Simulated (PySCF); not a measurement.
# C2H7N2 at 5 levels of theory: results, times and hardware

C2H7N2 (SMILES N[CH]CN) has 11 atoms, and is taken here as neutral and with spin multiplicity 2. A run at the B3LYP-D3(BJ)/def2-TZVP level (166 basis functions) took 9.0 s in PySCF, on 1 thread of an Arm Neoverse V1. Every run below took under a minute.

Neighbour distances: C–N 1.38 to 1.46 Å, C–C 1.49 Å, N–H 1.01 to 1.02 Å, C–H 1.09 to 1.12 Å. Single points, run with PySCF 2.14.0 (with in-house routines). Settings: def2-TZVP (166 functions); unrestricted; density fitting. Each one ran with 1 thread of an Arm Neoverse V1.

| Method | Energy (hartree) | Dipole (D) | Wall time |
| --- | --- | --- | --- |
| PBE-D3(BJ) | −189.70576 | 0.80 | 12 s |
| HF | −188.72707 | 1.17 | 3.4 s |
| B3LYP-D3(BJ) | −189.95946 | 0.88 | 9.0 s |
| HSE06 | −189.73388 | 0.91 | 18 s |
| PBE0-D3(BJ) | −189.72309 | 0.91 | 8.9 s |

On like hardware and at like settings, PBE0-D3(BJ) took about 0.71 times as long as PBE-D3(BJ). A ratio under one can come from fewer iterations or a quieter host.

Each time is the wall time of a single run on a shared host, where other jobs can slow it. Results belong to these settings; their convergence is not shown here.
